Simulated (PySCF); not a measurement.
# C3H8OSSi at 2 levels of theory: results, times and hardware

C3H8OSSi (SMILES SC1CO[SiH2]C1) has 14 atoms, and is taken here as neutral and with spin multiplicity 1. An NMR calculation at the PBE0/pcSseg-1 level (156 basis functions) took 14 s in PySCF, on 1 thread of an Arm Neoverse V2. Every run below took under five minutes.

Neighbour distances include: C–S 1.83 Å, Si–O 1.69 Å, Si–C 1.89 Å, C–O 1.41 Å. NMR calculations, run with PySCF 2.14.0 (with in-house routines). Settings: density fitting. Each one ran with 1 thread of an Arm Neoverse V2.
- CAM-B3LYP (pcSseg-2, 342 functions): 73 s; mean C shielding 132.3 ppm, mean H shielding 28.04 ppm, HOMO–LUMO gap 9.14 eV
- PBE0 (pcSseg-1, 156 functions; continuum solvent, water): 14 s; mean C shielding 135.9 ppm, mean H shielding 27.83 ppm, HOMO–LUMO gap 7.37 eV

No cost ratio is given, since the runs differ in settings.

Times are wall-clock times, each measured once on a shared host, where other jobs can slow it. Results belong to these settings; their convergence is not shown here.
